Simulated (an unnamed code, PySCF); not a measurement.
# Timings for C4H9FO: r²SCAN and more

C4H9FO (SMILES CC(O)CCF) has 15 atoms, and is taken here as neutral and with spin multiplicity 1.

Neighbour distances include: C–F 1.38 Å, C–O 1.41 Å, C–C 1.52 to 1.54 Å, O–H 0.96 Å. Single points, run with the unnamed code. Each one ran with 2 threads of an Arm Neoverse V2.

| Method | Basis | Energy (hartree) | Wall time | Notes |
| --- | --- | --- | --- | --- |
| r²SCAN-D4 | def2-SVP (129 functions) | −332.46972 | 2.2 s | no search from other starts |
| HF | STO-3G (39 functions) | −326.73942 | 0.22 s |  |

No ratio is drawn from the two times, since the runs differ in settings.

Another geometry was used too. Neighbour distances include: C–F 1.38 Å, C–O 1.41 Å, C–C 1.52 to 1.53 Å, O–H 0.96 Å. TDDFT calculation with polarisability, computed with PySCF 2.14.0 (with in-house routines). Settings: def2-SVPD (198 functions); density fitting; PBE0 (6 singlets and 2 triplets). Result: lowest singlet excitation 7.06 eV, HOMO–LUMO gap 8.53 eV.

The r²SCAN-D4/def2-SVP run was launched with `dft run input.yaml --threads 2 --pin off --max-ram 4350MiB --events-out events.jsonl --progress --plain --runs-dir runs`.

Times are wall-clock times, each measured once on a host shared with other jobs, which makes it rough. The times of the unnamed code are those of a development build of December 2026. Unless noted, its times include a search for a lower state from other starts. Results belong to these settings; their convergence is not shown here.
